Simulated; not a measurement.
# How long does CCSD(T) take for C3H5O?

C3H5O has 9 atoms, and is taken here with a charge of +1 and with spin multiplicity 1. A run at the CCSD(T)/def2-TZVPP level (194 basis functions) took 72 s, on 2 threads of an Arm Neoverse V1. Every run below took under five minutes.

Neighbour distances: C–O 1.25 Å, C–C 1.42 to 1.56 Å, O–H 0.98 Å, C–H 1.09 Å. Single points, computed with an electronic-structure code. Settings: def2-TZVPP (194 functions). Hardware for each run: 2 threads of an Arm Neoverse V1.
- PBE-D4: 2.1 s; energy −192.04066 hartree
- r²SCAN-D4: 4.3 s; energy −192.16153 hartree
- B3LYP-D4: 3.9 s; energy −192.27739 hartree
- PBE0-D4: 3.2 s; energy −192.05085 hartree, HOMO–LUMO gap 7.21 eV
- ωB97M-V: 9.5 s; energy −192.18914 hartree
- CCSD(T) (4 frozen orbitals): 72 s; energy −191.87465 hartree, correlation energy −0.75475 hartree

On like hardware and at like settings, r²SCAN-D4 took about 2.1 times as long as PBE-D4, ωB97M-V about 4.6 times and CCSD(T) about 35 times.

The CCSD(T) run was launched with `dft run in.yaml --threads 2 --pin off --events-out ev --progress --plain --max-ram 4352MiB`.

Times are wall-clock times, each measured once on a shared host, where other jobs can slow it. The program was a development build of December 2026, and later builds may differ in speed. Unless noted, its times include a search for a lower state from other starts. Results belong to these settings; their convergence is not shown here.
